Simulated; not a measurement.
# CH4BGe: results and run times by method

CH4BGe has 7 atoms, and is taken here with a charge of +1 and with spin multiplicity 1. A run at the CCSD(T)/def2-TZVP level (134 basis functions) took 19 s, on 2 threads of an Intel Xeon at 2.5 GHz (Skylake/Cascade Lake).

Neighbour distances: Ge–C 1.89 Å, B–C 1.58 Å, C–H 1.11 Å, B–H 1.19 Å. Single points, run with an electronic-structure code. Hardware for each run: 2 threads of an Intel Xeon at 2.5 GHz (Skylake/Cascade Lake).
- PBE0 (def2-TZVPD, 164 functions; also forces): 7.8 s; energy −2141.69931 hartree, HOMO–LUMO gap 4.96 eV
- CCSD(T) (def2-TZVP, 134 functions; 11 frozen orbitals): 19 s; energy −2140.47911 hartree, correlation energy −0.50828 hartree

No cost ratio is given, since the runs differ in settings.

Another geometry was used too. Neighbour distances: Ge–C 1.95 Å, B–C 1.59 Å, C–H 1.11 Å, B–H 1.17 Å. Single point, run with an electronic-structure code. Settings: def2-SVP (80 functions); no search from other starts. r²SCAN-D4 took 1.9 s on 2 threads of an Intel Xeon at 2.5 GHz (Skylake/Cascade Lake). Result: energy −2141.65642 hartree.

The CCSD(T)/def2-TZVP run was launched with `dft run input.yaml --threads 2 --pin off --max-ram 4350MiB --events-out events.jsonl --progress --plain --runs-dir runs`.

Each time is the wall time of a single run on a host shared with other jobs, which makes it rough. The times of the program are those of a development build of December 2026. Unless noted, its times include a search for a lower state from other starts. Results belong to these settings; their convergence is not shown here.
